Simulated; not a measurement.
# BSiNH8O3: results and run times by method

BSiNH8O3 (SMILES O[SiH2][NH2+][BH-](O)O) has 14 atoms, and is taken here as neutral and with spin multiplicity 1. A run at the CCSD(T)/def2-SVP level (128 basis functions) needed 11 s, on 2 threads of an Intel Xeon 6975P-C (Granite Rapids). Every run below took under a minute.

Neighbour distances include: Si–O 1.63 Å, Si–N 1.82 Å, B–O 1.41 to 1.47 Å, B–N 1.69 Å. Single points, run with an electronic-structure code. Each one ran with 2 threads of an Intel Xeon 6975P-C (Granite Rapids).
- MP2 (def2-TZVPP, 309 functions; 10 frozen orbitals): 6.6 s; energy −598.83123 hartree, correlation energy −1.19424 hartree
- CCSD(T) (def2-SVP, 128 functions; 10 frozen orbitals): 11 s; energy −598.16367 hartree, correlation energy −1.01295 hartree

No ratio is drawn from the two times, since the runs differ in settings.

Another geometry was used too. Neighbour distances include: Si–O 1.59 Å, Si–N 1.81 Å, B–O 1.41 to 1.49 Å, B–N 1.71 Å. Single point, run with an electronic-structure code. Settings: def2-SVP (128 functions); no search from other starts. r²SCAN-D4 took 1.3 s on 2 threads of an Intel Xeon 6975P-C (Granite Rapids). Result: energy −599.23200 hartree, HOMO–LUMO gap 6.59 eV.

The CCSD(T)/def2-SVP run was launched with `dft run input.yaml --threads 2 --pin off --max-ram 6090MiB --events-out events.jsonl --progress --plain --runs-dir runs`.

Times are wall-clock times, each measured once on a host shared with other jobs, which makes it rough. The times of the program are those of a development build of December 2026. Unless noted, its times include a search for a lower state from other starts. The results hold for the settings shown, and need not be converged.
